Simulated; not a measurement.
# How long does CCSD(T) take for C4H8AlF?

C4H8AlF (SMILES [CH2-][CH+][CH]1[F+][AlH-]1[CH3]) has 14 atoms, and is taken here as neutral and with spin multiplicity 1. A run at the CCSD(T)/def2-SVP level (128 basis functions) took 51 s, on 2 threads of an AMD EPYC (Zen 3). Every run below took under a minute.

Neighbour distances include: Al–F 2.00 Å, Al–C 1.96 to 2.00 Å, C–F 1.55 Å, C–C 1.35 to 1.46 Å. Single points, computed with an electronic-structure code. Each one ran with 2 threads of an AMD EPYC (Zen 3).

| Method | Basis | Energy (hartree) | Correlation energy (hartree) | Wall time | Notes |
| --- | --- | --- | --- | --- | --- |
| MP2 | def2-TZVPP (309 functions) | −498.55586 | −1.00260 | 26 s | 10 frozen orbitals |
| CCSD(T) | def2-SVP (128 functions) | −498.06221 | −0.88962 | 51 s | 10 frozen orbitals |

No cost ratio is given, since the runs differ in settings.

Another geometry was used too. Neighbour distances include: Al–F 1.85 Å, Al–C 1.98 to 2.03 Å, C–F 1.56 Å, C–C 1.33 to 1.46 Å. Single point, computed with an electronic-structure code. Settings: def2-SVP (128 functions); no search from other starts. r²SCAN-D4 took 6.9 s on 2 threads of an AMD EPYC (Zen 3). Result: energy −499.03251 hartree, HOMO–LUMO gap 4.67 eV.

The CCSD(T)/def2-SVP run was launched with `dft run input.yaml --threads 2 --pin off --max-ram 5220MiB --events-out events.jsonl --progress --plain --runs-dir runs`.

Each time is the wall time of a single run on a shared host, where other jobs can slow it. The times of the program are those of a development build of December 2026. Unless noted, its times include a search for a lower state from other starts. The results hold for the settings shown, and need not be converged.
